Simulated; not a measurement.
# What HF and r²SCAN cost for C3H3BO

C3H3BO (SMILES O=BC1C=C1) has 8 atoms, and is taken here as neutral and with spin multiplicity 1. A run at the r²SCAN-D4/def2-SVP level (85 basis functions) needed 2.3 s, on 1 thread of an Arm Neoverse V1.

Neighbour distances: B–O 1.19 Å, C–C 1.29 to 1.52 Å, B–C 1.53 Å, C–H 1.06 to 1.09 Å. Single points, run with an electronic-structure code. Each run used 1 thread of an Arm Neoverse V1.

| Method | Basis | Energy (hartree) | Wall time | Notes |
| --- | --- | --- | --- | --- |
| r²SCAN-D4 | def2-SVP (85 functions) | −215.86438 | 2.3 s | no search from other starts |
| HF | STO-3G (28 functions) | −212.09882 | 0.16 s |  |

No ratio is drawn from the two times, since the runs differ in settings.

The r²SCAN-D4/def2-SVP run was launched with `dft run input.yaml --threads 1 --pin off --max-ram 2610MiB --events-out events.jsonl --progress --plain --runs-dir runs`.

Times are wall-clock times, each measured once on a host shared with other jobs, which makes it rough. The times of the program are those of a development build of December 2026. Unless noted, its times include a search for a lower state from other starts. Results belong to these settings; their convergence is not shown here.
